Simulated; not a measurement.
# C42H24: results and run times by method

C42H24 (SMILES c1ccc2c(c1)ccc1c2ccc2c1ccc1c2ccc2c3ccc4c5ccc6ccccc6c5ccc4c3ccc12) has 66 atoms, and is taken here as neutral and with spin multiplicity 3, which need not be its ground state. A run at the PBE0-D4/def2-SVP level (708 basis functions) needed 31 s, on one NVIDIA H100 GPU and 2 threads of an AMD EPYC 7R13 (Zen 3). Every run below took under a minute.

Neighbour distances: C–C 1.37 to 1.45 Å, C–H 1.09 Å. Single points, run with an electronic-structure code. Settings: def2-SVP (708 functions); unrestricted; no search from other starts; density fitting. Hardware for each run: one NVIDIA H100 GPU and 2 threads of an AMD EPYC 7R13 (Zen 3).
- PBE-D4 (started from an earlier run): 18 s; energy −1611.90228 hartree
- PBE0-D4: 31 s; energy −1612.02407 hartree

No ratio is drawn from the two times, since the runs differ in settings.

The PBE0-D4 run was launched with `dft run in.yaml --threads 2 --pin off --events-out ev --progress --plain --max-ram 22528MiB --backend cuda --devices 0, --max-vram 18GiB`.

Times are wall-clock times, each measured once on a host shared with other jobs, which makes it rough. Other jobs may have used the GPU too. The times of the program are those of a development build of December 2026. The results hold for the settings shown, and need not be converged.
